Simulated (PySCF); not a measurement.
# CeH14O7: results and run times by method

CeH14O7 has 22 atoms, and is taken here with a charge of +4 and with spin multiplicity 1. A run at the ωB97X level (198 basis functions) finished in 65 s in PySCF, on 4 threads of an Intel Xeon Platinum 8259CL (Cascade Lake), building on an earlier run. Every run below took under five minutes.

Neighbour distances: Ce–O 2.37 to 2.42 Å, O–H 0.99 Å. Single points with forces, computed with PySCF 2.14.0. Settings: Ce lcecp-2-SVP with ECP46, O def2-SVP, H def2-SVP (198 functions); density fitting; started from an earlier run. Each run used 4 threads of an Intel Xeon Platinum 8259CL (Cascade Lake).

| Method | Energy (hartree) | HOMO–LUMO gap (eV) | Wall time |
| --- | --- | --- | --- |
| BP86 | −571.70143 | 2.58 | 55 s |
| PBE | −571.07326 | 2.59 | 58 s |
| HF | −568.41530 | 13.92 | 17 s |
| ωB97X | −571.49924 | 9.96 | 65 s |

No ratio to PBE is drawn for ωB97X, because of a start from an earlier run.

The ωB97X run was launched with `OMP_NUM_THREADS=4 python run.py`.

Times are wall-clock times, each measured once on a shared host, where other jobs can slow it. The results hold for the settings shown, and need not be converged.
